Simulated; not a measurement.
What PBE and PBE0 cost for As4P

As4P has 5 atoms, and is taken here with a charge of −1 and with spin multiplicity 1. A run at the PBE0-D4/def2-TZVPD level (259 basis functions) needed 9.5 s, on 4 threads of an Arm Neoverse V2.

Neighbour distances: As–As 2.47 to 2.51 Å, As–P 2.33 to 2.40 Å. Single points, computed with an electronic-structure code. Settings: def2-TZVPD (259 functions); no search from other starts. Each run used 4 threads of an Arm Neoverse V2.

Method     Energy (hartree)  HOMO–LUMO gap (eV)  Wall time  Notes
PBE-D4     −9283.55675       0.95                3.8 s      started from an earlier run
r²SCAN-D4  −9284.96564       1.24                9.5 s      started from an earlier run
PBE0-D4    −9283.82374       2.45                9.5 s

No ratio to PBE-D4 is drawn for r²SCAN-D4 or PBE0-D4, because of different settings or a start from an earlier run. The highest filled level lies above zero in at least one run, where the extra charge is then held only by the finite basis.

The PBE0-D4 run was launched with:
    dft run in.yaml --threads 4 --pin off --events-out ev --progress --plain --max-ram 8704MiB

Times are wall-clock times, each measured once on a host shared with other jobs, which makes it rough. The program was a development build of December 2026, and later builds may differ in speed. The results hold for the settings shown, and need not be converged.
